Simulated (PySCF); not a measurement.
# How long does PBE0 take for C6H6FNO2?

C6H6FNO2 (SMILES O=CNC1C=COC=C1F) has 16 atoms, and is taken here as neutral and with spin multiplicity 1. An NMR calculation at the PBE0/pcSseg-1 level (200 basis functions) finished in 32 s in PySCF, on 1 thread of an Arm Neoverse V1. Every run below took under five minutes.

Neighbour distances include: C–F 1.35 Å, C–O 1.20 to 1.36 Å, C–N 1.35 to 1.46 Å, C–C 1.33 to 1.51 Å. NMR calculations with field gradients, run with PySCF 2.14.0 (with in-house routines). Settings: density fitting. Each one ran with 1 thread of an Arm Neoverse V1.
- PBE0 (pcSseg-1, 200 functions): 32 s; mean C shielding 61.1 ppm, mean H shielding 25.36 ppm, HOMO–LUMO gap 6.45 eV
- WP04 (ANO-RCC-VDZP, 170 functions; continuum solvent, dichloromethane): 84 s; mean C shielding 58.1 ppm, mean H shielding 25.28 ppm, HOMO–LUMO gap 5.53 eV

No ratio is drawn from the two times, since the runs differ in settings.

Times are wall-clock times, each measured once on a host shared with other jobs, which makes it rough. Results belong to these settings; their convergence is not shown here.
